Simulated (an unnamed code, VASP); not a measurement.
# The cost of calculations on BeSc2Te4

The system is a crystal of composition BeSc2Te4. A relaxation of cell and atoms at the r²SCAN+rVV10 level (7 atoms, 6×6×6 k mesh) needed 1.8 min in the unnamed code, on 4 threads of an Arm Neoverse V1.

Starting cell: 7 atoms, space group I4/mmm, edges of 8.327 Å, angles of 146.2°, 146.2° and 48.6°, 25.48 Å³ per atom. Relaxation of cell and atoms, run with the unnamed code. Further output: fields on a grid. Settings: plane waves to 500 eV with PAW; a 6×6×6 k mesh; no spin polarisation. r²SCAN+rVV10 took 1.8 min on 4 threads of an Arm Neoverse V1. Result: relaxed volume 26.21 Å³/atom, no gap.

The cell is the same as at the start above. Single point with forces, stress and fields on a grid, run with VASP 6.6.1. Settings: plane waves to 600 eV with PAW (Be, Sc_sv, Te); a 6×6×6 k mesh; no spin polarisation; PBEsol, with 1 MPI rank on an Intel Xeon. Result: no gap, pressure 0.2 GPa, largest force 0.012 eV/Å.

The r²SCAN+rVV10 run was launched with `dft run input.yaml --threads 4 --pin off --max-ram 4608MiB --backend cpu --events-out ev --progress --plain --runs-dir out`.

Each time is the wall time of a single run on a host shared with other jobs, which makes it rough. The unnamed code was a development build of December 2026, and later builds may differ in speed. The results hold for the settings shown, and need not be converged.
